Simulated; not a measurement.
# AlBNH: results and run times by method

AlBNH has 4 atoms, and is taken here as neutral and with spin multiplicity 5, which need not be its ground state. A run at the CCSDT(Q)/cc-pVDZ level (51 basis functions) took 3.1 min, on 1 thread of an AMD EPYC. Every run below took under five minutes.

Neighbour distances: Al–N 1.78 Å, B–N 1.26 Å, Al–H 1.60 Å. Single points, run with an electronic-structure code. Hardware for each run: 1 thread of an AMD EPYC.

| Method | Basis | Energy (hartree) | Correlation energy (hartree) | Dipole (D) | Wall time | Notes |
| --- | --- | --- | --- | --- | --- | --- |
| PBE | cc-pVDZ (51 functions) | −322.11890 | – | – | 26 s | unrestricted |
| B97M-V | cc-pVDZ (51 functions) | −322.30271 | – | – | 84 s | unrestricted |
| r²SCAN | cc-pVDZ (51 functions) | −322.29635 | – | 2.11 | 69 s | unrestricted; also forces |
| HF | cc-pVDZ (51 functions) | −321.42917 | – | – | 6.5 s | unrestricted |
| B3LYP | cc-pVDZ (51 functions) | −322.37861 | – | – | 19 s | unrestricted |
| r²SCANh | cc-pVDZ (51 functions) | −322.29016 | – | – | 32 s | unrestricted |
| ωB97M-V | cc-pVDZ (51 functions) | −322.29661 | – | 1.74 | 65 s | unrestricted; also forces |
| B2PLYP | cc-pVDZ (51 functions) | −322.14868 | – | – | 18 s | 7 frozen orbitals; unrestricted |
| RPA@PBE | cc-pVDZ (51 functions) | −321.81963 | −0.46004 | – | 35 s | 7 frozen orbitals; unrestricted |
| FIC-NEVPT4(SD)(4,8) | STO-3G (20 functions) | −317.52143 | – | – | 6.5 s | frozen core; restricted open-shell |
| CCSD(T) | cc-pVDZ (51 functions) | −321.67542 | −0.24625 | – | 43 s | 7 frozen orbitals; unrestricted |
| CCSDT(Q) | cc-pVDZ (51 functions) | −321.67922 | −0.25005 | – | 3.1 min | 7 frozen orbitals; unrestricted |

No ratio to PBE/cc-pVDZ is drawn for the higher levels, because of different settings or searches for a lower state. CCSDT(Q)/cc-pVDZ lies 3.80 millihartree below CCSD(T)/cc-pVDZ. The T1 diagnostic reaches 0.053, so coupled cluster is less dependable here than usual.

The CCSDT(Q)/cc-pVDZ run was launched with `dft run in.yaml --threads 1 --pin off --events-out ev --progress --plain --max-ram 2393MiB`.

Times are wall-clock times, each measured once on a host shared with other jobs, which makes it rough. The times of the program are those of a development build of December 2026. Unless noted, its times include a search for a lower state from other starts. Results belong to these settings; their convergence is not shown here.
